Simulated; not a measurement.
# Timings for In3GaN4: PBE, HSE06 and more

The system is a crystal of composition In3GaN4. A run at the HSE06 level (8 atoms, 6×6×6 k mesh) needed 8.0 min, on 4 threads of an Arm Neoverse V2. Every run below took under ten minutes.

Cell: 8 atoms, space group R3m, edges of 11.487 Å, angles of 17.3°, 14.54 Å³ per atom. Single points with forces, stress and bands on a path, computed with an electronic-structure code. Settings: no spin polarisation. Each one ran with 4 threads of an Arm Neoverse V2.
- PBE (plane waves to 420 eV with PAW; 8×8×8 mesh): 14 s; no gap, pressure 4.3 GPa, largest force 0.145 eV/Å
- r²SCAN (plane waves to 500 eV with PAW; 8×8×8 mesh; also fields on a grid): 32 s; gap 0.13 eV, pressure 0.0 GPa, largest force 0.004 eV/Å
- HSE06 (plane waves to 420 eV with PAW; 6×6×6 mesh): 8.0 min; gap 0.79 eV, pressure −1.1 GPa, largest force 0.124 eV/Å

No ratio to PBE is drawn for r²SCAN or HSE06, since the runs differ in settings.

Starting cell: 8 atoms, space group P3m1, edges of 3.493, 3.493 and 11.355 Å, angles of 90°, 90° and 120°, 15.00 Å³ per atom. Relaxations of cell and atoms, run with an electronic-structure code. Settings: a 12×12×4 k mesh; no spin polarisation.
- PBEsol (plane waves to 520 eV with PAW (an earlier set)): 2.3 min on 4 threads of an Arm Neoverse N1; relaxed volume 14.45 Å³/atom, no gap
- r²SCAN (plane waves to 500 eV with PAW): 3.4 min on 2 threads of an Arm Neoverse V2; relaxed volume 14.54 Å³/atom, gap 0.28 eV

No ratio is drawn from the two times, since the runs differ in hardware and settings.

The HSE06 run was launched with `dft run input.yaml --threads 4 --pin off --max-ram 6451MiB --backend cpu --events-out ev --progress --plain --runs-dir out`.

Each time is the wall time of a single run on a shared host, where other jobs can slow it. The program was a development build of December 2026, and later builds may differ in speed. Gaps are read on the k mesh, which can miss the band edges. The results hold for the settings shown, and need not be converged.
